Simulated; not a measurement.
# Timings for C6H18Ga2O2: PBE, PBE0 and more

C6H18Ga2O2 has 28 atoms, and is taken here with a charge of −1 and with spin multiplicity 2. A run at the PBE0-D4/def2-SVP level (266 basis functions) took 21 s, on 4 threads of an Intel Xeon Platinum 8259CL (Cascade Lake).

Neighbour distances include: Ga–Ga 2.99 Å, Ga–O 1.95 to 1.96 Å, C–O 1.43 Å, C–C 1.52 Å. Single points, run with an electronic-structure code. Settings: def2-SVP (266 functions); unrestricted; no search from other starts. Hardware for each run: 4 threads of an Intel Xeon Platinum 8259CL (Cascade Lake).

| Method | Energy (hartree) | Wall time | Notes |
| --- | --- | --- | --- |
| PBE-D4 | −4237.82623 | 11 s | started from an earlier run |
| HF | −4233.12140 | 23 s | started from an earlier run |
| PBE0-D4 | −4237.95606 | 21 s |  |

No ratio to PBE-D4 is drawn for PBE0-D4, since the runs differ in settings. The highest filled level lies above zero in at least one run, where the extra charge is then held only by the finite basis.

The PBE0-D4 run was launched with `dft run in.yaml --threads 4 --pin off --events-out ev --progress --plain --max-ram 6963MiB`.

Each time is the wall time of a single run on a shared host, where other jobs can slow it. The times of the program are those of a development build of December 2026. Results belong to these settings; their convergence is not shown here.
